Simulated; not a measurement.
# Timings for C4H6N2O2: r²SCAN, CCSD(T) and more

C4H6N2O2 (SMILES NC(=O)C=CNC=O) has 14 atoms, and is taken here as neutral and with spin multiplicity 1. A run at the CCSD(T)/def2-SVP level (142 basis functions) took 34 s, on 4 threads of an Arm Neoverse V2. Every run below took under a minute.

Neighbour distances include: C–O 1.21 to 1.22 Å, C–N 1.37 to 1.39 Å, C–C 1.35 to 1.49 Å, N–H 1.01 Å. Single points, computed with an electronic-structure code. Each one ran with 4 threads of an Arm Neoverse V2.

| Method | Basis | Energy (hartree) | Correlation energy (hartree) | Wall time | Notes |
| --- | --- | --- | --- | --- | --- |
| MP2 | def2-TZVPP (332 functions) | −415.26978 | −1.49758 | 7.8 s | 8 frozen orbitals |
| CCSD(T) | def2-SVP (142 functions) | −414.58497 | −1.29358 | 34 s | 8 frozen orbitals |

No ratio is drawn from the two times, since the runs differ in settings.

Another geometry was used too. Neighbour distances include: C–O 1.20 to 1.22 Å, C–N 1.36 to 1.39 Å, C–C 1.33 to 1.48 Å, N–H 1.00 to 1.01 Å. Single point, run with an electronic-structure code. Settings: def2-SVP (142 functions); no search from other starts. r²SCAN-D4 took 1.7 s on 4 threads of an Arm Neoverse V2. Result: energy −415.47465 hartree.

The CCSD(T)/def2-SVP run was launched with `dft run input.yaml --threads 4 --pin off --max-ram 7830MiB --events-out events.jsonl --progress --plain --runs-dir runs`.

Each time is the wall time of a single run on a host shared with other jobs, which makes it rough. The program was a development build of December 2026, and later builds may differ in speed. Unless noted, its times include a search for a lower state from other starts. The results hold for the settings shown, and need not be converged.
